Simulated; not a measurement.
# What r²SCAN and CCSD(T) cost for C6H7ClO

C6H7ClO (SMILES C=C(O)C1=C(Cl)CC1) has 15 atoms, and is taken here as neutral and with spin multiplicity 1. A run at the CCSD(T)/def2-SVP level (151 basis functions) took 59 s, on 2 threads of an Intel Xeon at 2.7 GHz. Every run below took under five minutes.

Neighbour distances include: C–Cl 1.72 Å, C–O 1.36 Å, C–C 1.35 to 1.57 Å, O–H 0.97 Å. Single points, computed with an electronic-structure code. Hardware for each run: 2 threads of an Intel Xeon at 2.7 GHz.
- MP2 (def2-TZVPP, 357 functions; 12 frozen orbitals): 22 s; energy −767.09567 hartree, correlation energy −1.39542 hartree
- CCSD(T) (def2-SVP, 151 functions; 12 frozen orbitals): 59 s; energy −766.41697 hartree, correlation energy −1.22257 hartree

No ratio is drawn from the two times, since the runs differ in settings.

Another geometry was used too. Neighbour distances include: C–Cl 1.70 Å, C–O 1.36 Å, C–C 1.34 to 1.55 Å, O–H 0.96 Å. Single point, run with an electronic-structure code. Settings: def2-SVP (151 functions); no search from other starts. r²SCAN-D4 took 3.3 s on 2 threads of an Intel Xeon at 2.7 GHz. Result: energy −767.63313 hartree, HOMO–LUMO gap 3.91 eV.

The CCSD(T)/def2-SVP run was launched with `dft run input.yaml --threads 2 --pin off --max-ram 5220MiB --events-out events.jsonl --progress --plain --runs-dir runs`.

Each time is the wall time of a single run on a host shared with other jobs, which makes it rough. The program was a development build of December 2026, and later builds may differ in speed. Unless noted, its times include a search for a lower state from other starts. Results belong to these settings; their convergence is not shown here.
